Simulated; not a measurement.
# What PBE and r²SCAN cost for ZnF2

The system is a crystal of composition ZnF2. A relaxation of cell and atoms at the r²SCAN level (12 atoms, 6×5×5 k mesh) needed 1.9 min, on 3 threads of an Arm Neoverse V1. Every run below took under five minutes.

Starting cell: 12 atoms, space group Pbcn, edges of 4.681, 5.656 and 5.143 Å, angles of 90°, 11.35 Å³ per atom. Relaxations of cell and atoms, computed with an electronic-structure code. Further output: fields on a grid. Settings: plane waves to 560 eV with PAW; a 6×5×5 k mesh; no spin polarisation.

| Method | Relaxed volume (Å³/atom) | Gap (eV) | Wall time | Hardware |
| --- | --- | --- | --- | --- |
| PBE | 11.99 | 3.61 | 1.7 min | 3 threads, Intel Xeon Platinum 8259CL (Cascade Lake) |
| PBEsol | 11.39 | 3.57 | 78 s | 3 threads, Arm Neoverse V1 |
| r²SCAN | 11.33 | 4.43 | 1.9 min | 3 threads, Arm Neoverse V1 |

No ratio to PBE is drawn for r²SCAN, since the runs differ in hardware. The cell relaxes to 11.33 Å³ per atom with r²SCAN, against 11.99 with PBE.

The r²SCAN run was launched with `dft run input.yaml --threads 3 --pin off --max-ram 8192MiB --backend cpu --events-out ev --progress --plain --runs-dir out`.

Times are wall-clock times, each measured once on a shared host, where other jobs can slow it. The times of the program are those of a development build of December 2026. Gaps are read on the k mesh, which can miss the band edges. The results hold for the settings shown, and need not be converged.
